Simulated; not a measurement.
# The cost of calculations on C4H5F2NO

C4H5F2NO (SMILES O=CNCC(F)=CF) has 13 atoms, and is taken here as neutral and with spin multiplicity 1. A run at the r²SCAN-D4/def2-SVP level (137 basis functions) needed 1.8 s, on 4 threads of an Arm Neoverse V1. Every run below took under ten seconds.

Neighbour distances include: C–F 1.34 to 1.35 Å, C–O 1.20 Å, C–N 1.35 to 1.45 Å, C–C 1.32 to 1.50 Å. Single points, run with an electronic-structure code. Each run used 4 threads of an Arm Neoverse V1.

| Method | Basis | Energy (hartree) | Wall time | Notes |
| --- | --- | --- | --- | --- |
| r²SCAN-D4 | def2-SVP (137 functions) | −484.45490 | 1.8 s | no search from other starts |
| HF | STO-3G (45 functions) | −476.10996 | 0.20 s |  |

No ratio is drawn from the two times, since the runs differ in settings.

The r²SCAN-D4/def2-SVP run was launched with `dft run input.yaml --threads 4 --pin off --max-ram 7830MiB --events-out events.jsonl --progress --plain --runs-dir runs`.

Each time is the wall time of a single run on a host shared with other jobs, which makes it rough. The program was a development build of December 2026, and later builds may differ in speed. Unless noted, its times include a search for a lower state from other starts. Results belong to these settings; their convergence is not shown here.
